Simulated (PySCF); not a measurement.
C5H13GaO at 2 levels of theory: results, times and hardware

C5H13GaO (SMILES CC1CC[O+]([GaH3-])C1) has 20 atoms, and is taken here as neutral and with spin multiplicity 1. An NMR calculation at the PBE0/pcSseg-1 level (208 basis functions) took 1.8 min in PySCF, on 1 thread of an Intel Xeon at 2.5 GHz.

Neighbour distances include: Ga–O 2.12 Å, C–O 1.43 Å, C–C 1.52 to 1.55 Å, Ga–H 1.58 to 1.59 Å. NMR calculations, computed with PySCF 2.14.0 (with in-house routines). Settings: pcSseg-1 (208 functions); density fitting. Each run used 1 thread of an Intel Xeon at 2.5 GHz.

Method   Mean C shielding (ppm)  Mean H shielding (ppm)  HOMO–LUMO gap (eV)  Wall time  Notes
PBE0     135.4                   28.32                   7.79                1.8 min    also field gradients
ωB97X-D  135.8                   28.46                   11.39               2.2 min

No ratio is drawn from the two times, since the runs differ in settings.

Each time is the wall time of a single run on a host shared with other jobs, which makes it rough. Results belong to these settings; their convergence is not shown here.
